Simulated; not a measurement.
# Timings for In26AlP26: PBE, HSE06 and more

The system is a supercell of composition In26AlP26 with a charge of +3 per cell. A run at the HSE06 level (53 atoms, 1×1×1 shifted k mesh) finished in 45 s, on one NVIDIA H100 GPU and 2 threads of an AMD EPYC 7R13 (Zen 3). Every run below took under a minute.

Cell: 53 atoms, edges of 12.533 Å, angles of 60°, 26.27 Å³ per atom. Single points with forces, run with an electronic-structure code. Settings: no spin polarisation. Each one ran with one NVIDIA H100 GPU and 2 threads of an AMD EPYC 7R13 (Zen 3).

| Method | Basis | k mesh | Gap (eV) | Largest force (eV/Å) | Wall time |
| --- | --- | --- | --- | --- | --- |
| PBE | PAW (an earlier set), 420 eV | 2×2×2 shifted | none | 0.173 | 3.1 s |
| r²SCAN | PAW (an earlier set), 500 eV | 1×1×1 shifted | none | 0.090 | 2.6 s |
| HSE06 | PAW (an earlier set), 420 eV | 1×1×1 shifted | – | 0.157 | 45 s |

No ratio to PBE is drawn for r²SCAN or HSE06, since the runs differ in settings. At one k point in this cell, the results of HSE06 may be off.

Times are wall-clock times, each measured once on a host shared with other jobs, which makes it rough. Other jobs may have used the GPU too. The program was a development build of December 2026, and later builds may differ in speed. The 1×1×1 mesh is coarse, and a denser one would cost more. The results hold for the settings shown, and need not be converged.
